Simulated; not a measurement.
The cost of calculations on SiNCl

SiNCl has 3 atoms, and is taken here as neutral and with spin multiplicity 3, which need not be its ground state. A run at the CCSD(T)/def2-QZVPP level (197 basis functions) finished in 2.6 min, on 4 threads of an Arm Neoverse N1.

Neighbour distances: Si–Cl 2.01 Å, Si–N 1.56 Å. Single points, computed with an electronic-structure code. Settings: unrestricted.

Method    Basis                       Energy (hartree)  Correlation energy (hartree)  Dipole (D)  Wall time  Hardware                                            Notes
BLYP      cc-pVDZ (50 functions)      −804.27946        –                             –           9.5 s      1 thread, Intel Xeon at 2.5 GHz
PBE       cc-pVDZ (50 functions)      −803.89305        –                             –           9.0 s      1 thread, Intel Xeon at 2.5 GHz
r²SCAN    cc-pVDZ (50 functions)      −804.20284        –                             1.71        10 s       1 thread, Intel Xeon at 2.5 GHz                     also forces
HF        cc-pVDZ (50 functions)      −802.73466        –                             –           8.5 s      1 thread, Intel Xeon at 2.5 GHz
B3LYP     cc-pVDZ (50 functions)      −804.31629        –                             –           4.2 s      1 thread, Intel Xeon at 2.5 GHz
HSE06     cc-pVDZ (50 functions)      −803.93338        –                             –           5.5 s      1 thread, Intel Xeon at 2.5 GHz
PBE0      cc-pVDZ (50 functions)      −803.94940        –                             1.68        5.5 s      1 thread, Intel Xeon at 2.5 GHz                     also forces
B2PLYP    cc-pVDZ (50 functions)      −803.96419        –                             –           7.5 s      1 thread, Intel Xeon at 2.5 GHz                     11 frozen orbitals
MP2       6-31G (35 functions)        −802.76968        −0.18548                      –           9.5 s      1 thread, Intel Xeon at 2.5 GHz                     11 frozen orbitals
RPA@PBE   cc-pVDZ (50 functions)      −803.28381        −0.58058                      –           14 s       1 thread, Intel Xeon at 2.5 GHz                     11 frozen orbitals
CCSD(T)   def2-TZVPP (115 functions)  −803.29255        −0.50726                      –           21 s       1 × NVIDIA H100 + 2 threads, AMD EPYC 7R13 (Zen 3)  11 frozen orbitals
CCSD(T)   def2-QZVPP (197 functions)  −803.35604        −0.54626                      –           2.6 min    4 threads, Arm Neoverse N1                          11 frozen orbitals
CCSDT(Q)  cc-pVDZ (50 functions)      −803.12911        −0.39445                      –           2.5 min    1 thread, Intel Xeon at 2.5 GHz                     11 frozen orbitals

No ratio to PBE/cc-pVDZ is drawn for the higher levels, because of different hardware or settings or searches for a lower state.

The CCSD(T)/def2-QZVPP run was launched with:
    dft run in.yaml --threads 4 --pin off --events-out ev --progress --plain --max-ram 9574MiB

Each time is the wall time of a single run on a shared host, where other jobs can slow it. Other jobs may have used the GPU too. The program was a development build of December 2026, and later builds may differ in speed. Unless noted, its times include a search for a lower state from other starts. Results belong to these settings; their convergence is not shown here.
